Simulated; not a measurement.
# The cost of calculations on CH5AlCaO

CH5AlCaO has 9 atoms, and is taken here as neutral and with spin multiplicity 1. A run at the r²SCAN-D4/def2-SVP level (95 basis functions) needed 1.8 s, on 2 threads of an Arm Neoverse V2. Every run below took under ten seconds.

Neighbour distances include: Ca–Al 2.67 Å, Al–O 1.67 Å, Al–C 2.04 Å, Al–H 1.62 Å. Single points, computed with an electronic-structure code. Each one ran with 2 threads of an Arm Neoverse V2.
- r²SCAN-D4 (def2-SVP, 95 functions; no search from other starts): 1.8 s; energy −1035.95894 hartree
- HF (STO-3G, 37 functions): 0.14 s; energy −1023.10017 hartree

No cost ratio is given, since the runs differ in settings.

The r²SCAN-D4/def2-SVP run was launched with `dft run input.yaml --threads 2 --pin off --max-ram 4350MiB --events-out events.jsonl --progress --plain --runs-dir runs`.

Each time is the wall time of a single run on a shared host, where other jobs can slow it. The times of the program are those of a development build of December 2026. Unless noted, its times include a search for a lower state from other starts. Results belong to these settings; their convergence is not shown here.
